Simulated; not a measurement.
Timings for Si3Bi2Te2: PBE and r²SCAN

The system is a crystal of composition Si3Bi2Te2. A run at the r²SCAN level (7 atoms, 12×12×2 k mesh) finished in 35 s, on 1 thread of an Intel Xeon Platinum 8488C (Sapphire Rapids). Every run below took under a minute.

Cell: 7 atoms, space group P-3m1, edges of 4.038, 4.038 and 14.933 Å, angles of 90°, 90° and 120°, 30.12 Å³ per atom. Single points with forces and stress, run with an electronic-structure code. Settings: no spin polarisation. Hardware for each run: 1 thread of an Intel Xeon Platinum 8488C (Sapphire Rapids).

Method  Basis        k mesh   Gap (eV)  Pressure (GPa)  Largest force (eV/Å)  Wall time
PBE     PAW, 420 eV  6×6×2    none      0.1             0.059                 5.8 s
r²SCAN  PAW, 500 eV  12×12×2  none      −0.9            0.244                 35 s

No cost ratio is given, since the runs differ in settings.

The r²SCAN run was launched with:
    dft run input.yaml --threads 1 --pin off --max-ram 2560MiB --backend cpu --events-out ev --progress --plain --runs-dir out

Each time is the wall time of a single run on a host shared with other jobs, which makes it rough. The program was a development build of December 2026, and later builds may differ in speed. Results belong to these settings; their convergence is not shown here.
